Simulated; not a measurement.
Timings for Si3PH3: HF and r²SCAN

Si3PH3 (SMILES [SiH]1=[SiH]P=[SiH]1) has 7 atoms, and is taken here as neutral and with spin multiplicity 1. A run at the r²SCAN-D4/def2-SVP level (87 basis functions) finished in 2.9 s, on 1 thread of an Arm Neoverse V2.

Neighbour distances: Si–P 2.16 Å, Si–Si 2.37 Å, Si–H 1.47 to 1.52 Å. Single points, computed with an electronic-structure code. Each run used 1 thread of an Arm Neoverse V2.

Method     Basis                    Energy (hartree)  HOMO–LUMO gap (eV)  Wall time  Notes
r²SCAN-D4  def2-SVP (87 functions)  −1211.06345       0.83                2.9 s      no search from other starts
HF         STO-3G (39 functions)    −1195.30923       –                   0.20 s

No cost ratio is given, since the runs differ in settings.

The r²SCAN-D4/def2-SVP run was launched with:
    dft run input.yaml --threads 1 --pin off --max-ram 2610MiB --events-out events.jsonl --progress --plain --runs-dir runs

Times are wall-clock times, each measured once on a host shared with other jobs, which makes it rough. The times of the program are those of a development build of December 2026. Unless noted, its times include a search for a lower state from other starts. Results belong to these settings; their convergence is not shown here.
